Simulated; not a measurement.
# C2H5OSi: results and run times by method

C2H5OSi has 9 atoms, and is taken here with a charge of +1 and with spin multiplicity 1. A run at the CCSD(T)/def2-TZVPP level (205 basis functions) needed 43 s, on 2 threads of an Intel Xeon.

Neighbour distances include: Si–O 1.74 Å, Si–C 1.69 Å, C–O 1.24 Å, Si–H 1.47 Å. Single points, computed with an electronic-structure code. Settings: def2-TZVPP (205 functions). Each run used 2 threads of an Intel Xeon.
- PBE-D4: 2.5 s; energy −443.32975 hartree
- r²SCAN-D4: 4.4 s; energy −443.54606 hartree
- B3LYP-D4: 3.3 s; energy −443.69309 hartree
- PBE0-D4: 3.9 s; energy −443.35654 hartree, HOMO–LUMO gap 3.08 eV
- ωB97M-V: 8.5 s; energy −443.56934 hartree
- CCSD(T) (8 frozen orbitals): 43 s; energy −442.90630 hartree, correlation energy −0.71837 hartree

At the same numerical settings on the same kind of machine, r²SCAN-D4 took about 1.7 times as long as PBE-D4, ωB97M-V about 3.4 times and CCSD(T) about 17 times.

The CCSD(T) run was launched with `dft run in.yaml --threads 2 --pin off --events-out ev --progress --plain --max-ram 4352MiB`.

Each time is the wall time of a single run on a shared host, where other jobs can slow it. The program was a development build of December 2026, and later builds may differ in speed. Unless noted, its times include a search for a lower state from other starts. The results hold for the settings shown, and need not be converged.
